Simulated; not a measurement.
MoFeP: results and run times by method

The system is a crystal of composition MoFeP. A run at the r²SCAN level (12 atoms, 6×10×6 k mesh) finished in 2.3 min, on 4 threads of an Arm Neoverse N1.

Cell: 12 atoms, space group Pnma, edges of 5.884, 3.629 and 6.679 Å, angles of 90°, 11.89 Å³ per atom. Single points with forces and stress, computed with an electronic-structure code. Settings: no spin polarisation.

Method  Basis        k mesh  Gap (eV)  Pressure (GPa)  Largest force (eV/Å)  Wall time  Hardware                    Notes
LDA     PAW, 500 eV  6×10×6  none      −8.2            0.068                 1.7 min    4 threads, Arm Neoverse N1  also Bader charges and fields on a grid
PBE     PAW, 420 eV  4×6×4   none      5.8             0.148                 27 s       1 thread, Arm Neoverse V1
r²SCAN  PAW, 500 eV  6×10×6  none      0.2             0.031                 2.3 min    4 threads, Arm Neoverse N1  also Bader charges and fields on a grid

No ratio to PBE is drawn for r²SCAN, since the runs differ in hardware and settings.

The r²SCAN run was launched with:
    dft run input.yaml --threads 4 --pin off --max-ram 8192MiB --backend cpu --events-out ev --progress --plain --runs-dir out

Times are wall-clock times, each measured once on a shared host, where other jobs can slow it. The times of the program are those of a development build of December 2026. Results belong to these settings; their convergence is not shown here.
